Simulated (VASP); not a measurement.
# AlP4: results and run times by method

The system is a crystal of composition AlP4 with a charge of +1 per cell. A run at the PBE0 level (10 atoms, 2×2×2 k mesh) needed 4.7 min in VASP, with 1 MPI rank on an Intel Xeon.

Cell: 10 atoms, space group P2_1/c, edges of 5.049, 4.991 and 7.387 Å, angles of 90°, 98.7° and 90°, 18.40 Å³ per atom. Single points with forces and stress, computed with VASP 6.6.1. Settings: no spin polarisation.

| Method | Basis | k mesh | Gap (eV) | Largest force (eV/Å) | Wall time | Hardware | Notes |
| --- | --- | --- | --- | --- | --- | --- | --- |
| PBE | PAW (Al, P), 500 eV | 6×6×4 | none | 1.520 | 2.3 min | 1 MPI rank, Intel Xeon (Emerald Rapids) |  |
| PBE0 | PAW (Al, P), 400 eV | 2×2×2 | none | 1.339 | 4.7 min | 1 MPI rank, Intel Xeon | PRECFOCK = Fast |

No cost ratio is given, since the runs differ in hardware and settings. The forces show that the atoms are well away from equilibrium. The time of PBE0 includes a first step with PBE, which took 25 s.

Each step of the PBE0 run was launched with `mpirun -np 1 vasp_std > vasp.out`.

Each time is the wall time of a single run on a shared host, where other jobs can slow it. The 2×2×2 mesh is coarse, and a denser one would cost more. Results belong to these settings; their convergence is not shown here.
